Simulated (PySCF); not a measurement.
# C6H12ClFO: results and run times by method

C6H12ClFO (SMILES CC(F)CCC(Cl)CO) has 21 atoms, and is taken here as neutral and with spin multiplicity 1. An NMR calculation at the B3LYP/pcSseg-1 level (220 basis functions) finished in 73 s in PySCF, on 1 thread of an Arm Neoverse N1.

Neighbour distances include: C–Cl 1.82 Å, C–F 1.39 Å, C–O 1.39 Å, C–C 1.51 to 1.52 Å. NMR calculations, run with PySCF 2.14.0 (with in-house routines). Settings: pcSseg-1 (220 functions); density fitting. Each one ran with 1 thread of an Arm Neoverse N1.
- B3LYP: 73 s; mean C shielding 122.5 ppm, mean H shielding 29.15 ppm, HOMO–LUMO gap 8.10 eV
- PBE0 (continuum solvent, dimethylsulfoxide): 75 s; mean C shielding 129.4 ppm, mean H shielding 28.88 ppm, HOMO–LUMO gap 8.77 eV

No ratio is drawn from the two times, since the runs differ in settings.

Each time is the wall time of a single run on a host shared with other jobs, which makes it rough. The results hold for the settings shown, and need not be converged.
